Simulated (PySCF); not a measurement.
# What PBE and PBE0 cost for C4H14BOP

C4H14BOP (SMILES CCC(C)O[BH2-][PH3+]) has 21 atoms, and is taken here as neutral and with spin multiplicity 1. An NMR calculation at the PBE0/pcSseg-1 level (196 basis functions) finished in 58 s in PySCF, on 1 thread of an Intel Xeon Platinum 8259CL (Cascade Lake). Every run below took under a minute.

Neighbour distances include: B–P 1.96 Å, C–O 1.41 Å, B–O 1.48 Å, C–C 1.52 to 1.53 Å. NMR calculations, run with PySCF 2.14.0 (with in-house routines). Settings: density fitting. Each run used 1 thread of an Intel Xeon Platinum 8259CL (Cascade Lake).
- OLYP (pcSseg-1, 196 functions; continuum solvent, chloroform): 36 s; mean C shielding 144.8 ppm, mean H shielding 29.49 ppm, HOMO–LUMO gap 5.52 eV
- PBE (STO-3G, 53 functions; also field gradients): 15 s; mean C shielding 198.9 ppm, mean H shielding 31.60 ppm, HOMO–LUMO gap 5.58 eV
- PBE0 (pcSseg-1, 196 functions; also field gradients and fields on a grid): 58 s; mean C shielding 148.8 ppm, mean H shielding 29.54 ppm, HOMO–LUMO gap 7.58 eV

No ratio to PBE/STO-3G is drawn for PBE0/pcSseg-1, since the runs differ in settings.

Each time is the wall time of a single run on a host shared with other jobs, which makes it rough. The results hold for the settings shown, and need not be converged.
